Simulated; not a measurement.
# What PBE and CCSD(T) cost for C2H5Si

C2H5Si has 8 atoms, and is taken here with a charge of +1 and with spin multiplicity 1. A run at the CCSD(T)/def2-TZVPP level (174 basis functions) took 23 s, on 2 threads of an Arm Neoverse V2.

Neighbour distances: Si–C 1.71 to 1.84 Å, Si–H 1.48 Å, C–H 1.08 to 1.09 Å. Single points, run with an electronic-structure code. Settings: def2-TZVPP (174 functions). Each run used 2 threads of an Arm Neoverse V2.

| Method | Energy (hartree) | Correlation energy (hartree) | HOMO–LUMO gap (eV) | Wall time | Notes |
| --- | --- | --- | --- | --- | --- |
| PBE-D4 | −368.05188 | – | – | 1.6 s |  |
| r²SCAN-D4 | −368.23190 | – | – | 3.4 s |  |
| B3LYP-D4 | −368.34690 | – | – | 2.2 s |  |
| PBE0-D4 | −368.08858 | – | 3.02 | 2.2 s |  |
| ωB97M-V | −368.24641 | – | – | 9.0 s |  |
| CCSD(T) | −367.68686 | −0.46465 | – | 23 s | 7 frozen orbitals |

With matching settings and hardware, r²SCAN-D4 took about 2.1 times as long as PBE-D4, ωB97M-V about 5.6 times and CCSD(T) about 14 times.

The CCSD(T) run was launched with `dft run in.yaml --threads 2 --pin off --events-out ev --progress --plain --max-ram 4352MiB`.

Times are wall-clock times, each measured once on a shared host, where other jobs can slow it. The times of the program are those of a development build of December 2026. Unless noted, its times include a search for a lower state from other starts. Results belong to these settings; their convergence is not shown here.
